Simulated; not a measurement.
# Timings for CH2BrMgSi: HF and r²SCAN

CH2BrMgSi (SMILES [MgH][Si+]=CBr) has 6 atoms, and is taken here with a charge of +1 and with spin multiplicity 1. A run at the r²SCAN-D4/def2-SVP level (92 basis functions) took 1.5 s, on 2 threads of an Arm Neoverse V2.

Neighbour distances include: C–Br 1.92 Å, Mg–Si 2.66 Å, Si–C 1.78 Å, Mg–H 1.57 Å. Single points, run with an electronic-structure code. Hardware for each run: 2 threads of an Arm Neoverse V2.
- r²SCAN-D4 (def2-SVP, 92 functions; no search from other starts): 1.5 s; energy −3102.07354 hartree
- HF (STO-3G, 43 functions): 0.16 s; energy −3065.69848 hartree

No cost ratio is given, since the runs differ in settings.

The r²SCAN-D4/def2-SVP run was launched with `dft run input.yaml --threads 2 --pin off --max-ram 4350MiB --events-out events.jsonl --progress --plain --runs-dir runs`.

Times are wall-clock times, each measured once on a host shared with other jobs, which makes it rough. The times of the program are those of a development build of December 2026. Unless noted, its times include a search for a lower state from other starts. Results belong to these settings; their convergence is not shown here.
